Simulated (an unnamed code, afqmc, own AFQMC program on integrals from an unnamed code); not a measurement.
# Timings for AlB: PBE and more

AlB has 2 atoms, and is taken here with a charge of −1 and with spin multiplicity 2.

Neighbour distances: Al–B 2.06 Å. Single points, run with the unnamed code. Settings: aug-cc-pVTZ (96 functions); unrestricted.

| Method | Energy (hartree) | Correlation energy (hartree) | Wall time | Hardware | Notes |
| --- | --- | --- | --- | --- | --- |
| BLYP | −267.14750 | – | 9.0 s | 1 × NVIDIA H100 + 2 threads, AMD EPYC 7R13 (Zen 3) |  |
| PBE | −266.97837 | – | 17 s | 1 × NVIDIA H100 + 2 threads, AMD EPYC 7R13 (Zen 3) |  |
| r²SCAN | −267.11208 | – | 15 s | 1 × NVIDIA H100 + 2 threads, AMD EPYC 7R13 (Zen 3) | also forces |
| HF | −266.48270 | – | 11 s | 1 thread, AMD EPYC 7R13 (Zen 3) |  |
| B3LYP | −267.17483 | – | 8.5 s | 1 × NVIDIA H100 + 2 threads, AMD EPYC 7R13 (Zen 3) |  |
| PBE0 | −267.00163 | – | 16 s | 1 × NVIDIA H100 + 2 threads, AMD EPYC 7R13 (Zen 3) | also forces |
| ωB97M-V | −267.11199 | – | 9.0 s | 1 × NVIDIA H100 + 2 threads, AMD EPYC 7R13 (Zen 3) | also forces |
| B2PLYP | −267.00151 | – | 11 s | 1 × NVIDIA H100 + 2 threads, AMD EPYC 7R13 (Zen 3) | 6 frozen orbitals |
| RPA@PBE | −266.74860 | −0.28987 | 28 s | 1 × NVIDIA H100 + 2 threads, AMD EPYC 7R13 (Zen 3) | 6 frozen orbitals |

No ratio to PBE is drawn for the higher levels, because of different settings or searches for a lower state. The highest filled level lies above zero in at least one run, where the extra charge is then held only by the finite basis. ⟨S²⟩ of the unrestricted determinant reaches 2.00, against 0.75 for a pure spin state. A busy host probably lengthened the run of PBE.

Another geometry was used too. Neighbour distances: Al–B 2.02 Å. Single point, run with afqmc (an in-house AFQMC program). Settings: aug-cc-pVDZ (50 functions); restricted open-shell; 7 correlated electrons; integrals made beforehand; AFQMC/HF (phaseless, with the HF trial state; statistical error 0.91 millihartree) on one NVIDIA H100 GPU and 2 threads of an AMD EPYC 7R13 (Zen 3). Result: energy −266.59588 hartree.

The AFQMC/HF/aug-cc-pVDZ run was launched with `afqmc ham --method phaseless --trial hf --walkers 4000 --populations 20 --least-time 40 --time-step 0.005 --steps-per-block 20 --equilibration-blocks 112 --max-blocks 4000 --target-error 0.0008 --factor-cut 1e-05 --start spin_pure --seed 271 --taylor-order 6`.

Times are wall-clock times, each measured once on a shared host, where other jobs can slow it. Other jobs may have used the GPU too. The unnamed code was a development build of December 2026, and later builds may differ in speed. Unless noted, its times include a search for a lower state from other starts. Results belong to these settings; their convergence is not shown here.
